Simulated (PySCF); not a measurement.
# C4H4BrNO2 at 2 levels of theory: results, times and hardware

C4H4BrNO2 (SMILES COc1nocc1Br) has 12 atoms, and is taken here as neutral and with spin multiplicity 1. A run at the B3LYP/def2-SVP level (150 basis functions) took 8.5 s in PySCF, on 1 thread of an Arm Neoverse V1. Every run below took under a minute.

Neighbour distances include: C–Br 1.87 Å, N–O 1.36 Å, C–O 1.32 to 1.42 Å, C–N 1.31 Å. Single point, computed with PySCF 2.14.0 (with in-house routines). Settings: def2-SVP (150 functions); density fitting; continuum solvent, dimethylsulfoxide. B3LYP took 8.5 s on 1 thread of an Arm Neoverse V1. Result: energy −2933.56124 hartree, HOMO–LUMO gap 6.47 eV, dipole 0.66 D.

Another geometry was used too. Neighbour distances include: C–Br 1.89 Å, N–O 1.37 Å, C–O 1.33 to 1.42 Å, C–N 1.31 Å. Single point, run with PySCF 2.14.0 (with in-house routines). Settings: pcseg-1 (145 functions); density fitting. HSE06 took 21 s on 1 thread of an Arm Neoverse V1. Result: energy −2933.04975 hartree, HOMO–LUMO gap 6.07 eV, dipole 0.49 D.

Each time is the wall time of a single run on a host shared with other jobs, which makes it rough. The results hold for the settings shown, and need not be converged.
